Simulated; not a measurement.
# What PBE and CCSD(T) cost for C3H9AlO3

C3H9AlO3 has 16 atoms, and is taken here as neutral and with spin multiplicity 1. A run at the CCSD(T)/def2-TZVPP level needed 6.0 s, on one NVIDIA H100 GPU and 4 threads of an AMD EPYC 7R13 (Zen 3). Every run below took under a minute.

Neighbour distances include: Al–O 1.69 to 1.70 Å, C–O 1.41 Å, C–C 1.52 Å, O–H 0.96 Å. Single points, run with an electronic-structure code. Settings: def2-TZVPP. Each run used one NVIDIA H100 GPU and 4 threads of an AMD EPYC 7R13 (Zen 3).

| Method | Energy (hartree) | Dipole (D) | Wall time | Notes |
| --- | --- | --- | --- | --- |
| PBE-D4 | −587.63660 | 0.18 | 2.3 s | also forces |
| r²SCAN-D4 | −587.96816 | 0.19 | 2.5 s | also forces |
| B3LYP-D4 | −588.22431 | 0.20 | 2.1 s | also forces |
| PBE0-D4 | −587.67823 | 0.20 | 1.9 s | also forces |
| ωB97M-V | −588.02759 | 0.19 | 3.5 s | also forces |
| PBE-QIDH | −587.54155 | – | 2.0 s |  |
| MP2 | −587.01060 | – | 1.7 s |  |
| CCSD(T) | −587.10000 | – | 6.0 s |  |

No ratio to PBE-D4 is drawn for the higher levels, because of different settings or a GPU on a shared host.

Another geometry was used too. Neighbour distances include: Al–O 1.68 to 1.69 Å, C–O 1.41 Å, C–C 1.51 to 1.52 Å, O–H 0.96 Å. Single points, computed with an electronic-structure code. Settings: def2-TZVPP. Each one ran with 4 threads of an Arm Neoverse V1.

| Method | Energy (hartree) | Correlation energy (hartree) | HOMO–LUMO gap (eV) | Wall time | Notes |
| --- | --- | --- | --- | --- | --- |
| BLYP-D4 | −588.09655 | – | 5.21 | 4.0 s |  |
| RPA@PBE | −587.70739 | −2.09188 | – | 14 s | 11 frozen orbitals |

With matching settings and hardware, RPA@PBE took about 3.4 times as long as BLYP-D4.

The RPA@PBE run was launched with `dft run in.yaml --threads 4 --pin off --events-out ev --progress --plain --max-ram 11315MiB`.

Each time is the wall time of a single run on a shared host, where other jobs can slow it. Other jobs may have used the GPU too. The program was a development build of December 2026, and later builds may differ in speed. Unless noted, its times include a search for a lower state from other starts. Results belong to these settings; their convergence is not shown here.
